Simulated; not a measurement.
# The cost of calculations on CHBF4O

CHBF4O (SMILES FBOC(F)(F)F) has 8 atoms, and is taken here as neutral and with spin multiplicity 1. A run at the CCSD(T)/def2-TZVPP level (231 basis functions) needed 2.0 min, on 4 threads of an Intel Xeon Platinum 8488C (Sapphire Rapids). Every run below took under five minutes.

Neighbour distances include: C–F 1.32 to 1.33 Å, B–F 1.31 Å, C–O 1.35 Å, B–O 1.37 Å. Single points, computed with an electronic-structure code. Hardware for each run: 4 threads of an Intel Xeon Platinum 8488C (Sapphire Rapids).

| Method | Basis | Energy (hartree) | Correlation energy (hartree) | HOMO–LUMO gap (eV) | Dipole (D) | Wall time | Notes |
| --- | --- | --- | --- | --- | --- | --- | --- |
| LDA | def2-TZVPP (231 functions) | −534.84251 | – | 7.23 | – | 0.75 s |  |
| revPBE-D4 | def2-TZVPP (231 functions) | −538.33923 | – | 7.51 | – | 1.2 s |  |
| B97M-V | def2-TZVPP (231 functions) | −538.35619 | – | 8.33 | – | 3.6 s |  |
| r²SCAN-D4 | def2-TZVPP (231 functions) | −538.28005 | – | 8.28 | 0.75 | 2.4 s | also forces |
| CAM-B3LYP-D4 | def2-TZVPP (231 functions) | −538.37650 | – | 12.85 | – | 1.9 s |  |
| HSE06-D4 | def2-TZVPP (231 functions) | −537.95679 | – | 9.42 | – | 1.9 s |  |
| PBE0-D4 | def2-TZVPP (231 functions) | −537.97935 | – | 10.22 | – | 1.6 s |  |
| B2PLYP | def2-TZVPP (231 functions) | −538.20116 | – | – | – | 3.1 s | 7 frozen orbitals |
| MP2 | def2-QZVPP (429 functions) | −537.74365 | −1.59737 | – | – | 12 s | 7 frozen orbitals |
| RPA@PBE | def2-TZVPP (231 functions) | −538.23576 | −2.20145 | – | – | 3.5 s | 7 frozen orbitals |
| CCSD(T) | def2-TZVPP (231 functions) | −537.64411 | −1.52146 | – | – | 2.0 min | 7 frozen orbitals |

On like hardware and at like settings, B2PLYP/def2-TZVPP took about 2.6 times as long as revPBE-D4/def2-TZVPP, RPA@PBE/def2-TZVPP about 2.9 times and CCSD(T)/def2-TZVPP about 100 times. No ratio to revPBE-D4/def2-TZVPP is drawn for r²SCAN-D4/def2-TZVPP or MP2/def2-QZVPP, since the runs differ in settings.

Another geometry was used too. Neighbour distances include: C–F 1.32 to 1.33 Å, B–F 1.31 Å, C–O 1.36 Å, B–O 1.37 Å. Single points, run with an electronic-structure code.

| Method | Basis | Energy (hartree) | Correlation energy (hartree) | HOMO–LUMO gap (eV) | Dipole (D) | Wall time | Hardware | Notes |
| --- | --- | --- | --- | --- | --- | --- | --- | --- |
| PBE-D4 | def2-TZVPP (231 functions) | −537.97401 | – | 7.70 | 1.00 | 3.4 s | 2 threads, AMD EPYC 7R13 (Zen 3) | also forces |
| MP2 | def2-QZVPP (429 functions) | −537.74240 | −1.59740 | – | – | 4.6 s | 1 × NVIDIA H100 + 2 threads, AMD EPYC 7R13 (Zen 3) | 7 frozen orbitals |
| CCSD(T) | def2-TZVPP (231 functions) | −537.64280 | −1.52145 | – | – | 5.0 s | 1 × NVIDIA H100 + 2 threads, AMD EPYC 7R13 (Zen 3) | 7 frozen orbitals |

No ratio to PBE-D4/def2-TZVPP is drawn for MP2/def2-QZVPP or CCSD(T)/def2-TZVPP, since the runs differ in hardware and settings. A busy host probably lengthened the runs of MP2/def2-QZVPP and CCSD(T)/def2-TZVPP.

Neighbour distances at the start include: C–F 1.33 to 1.34 Å, B–F 1.31 Å, C–O 1.33 Å, B–O 1.35 Å. Geometry optimisation, computed with an electronic-structure code. Settings: def2-TZVP (223 functions). PBE0-D4 took 18 s on one NVIDIA H100 GPU and 2 threads of an AMD EPYC 7R13 (Zen 3). Result: energy −537.97777 hartree, dipole 1.17 D.

The CCSD(T)/def2-TZVPP (CPU) run was launched with `dft run in.yaml --threads 4 --pin off --events-out ev --progress --plain --max-ram 10444MiB`.

Each time is the wall time of a single run on a host shared with other jobs, which makes it rough. Other jobs may have used the GPU too. The times of the program are those of a development build of December 2026. Unless noted, its times include a search for a lower state from other starts. Results belong to these settings; their convergence is not shown here.
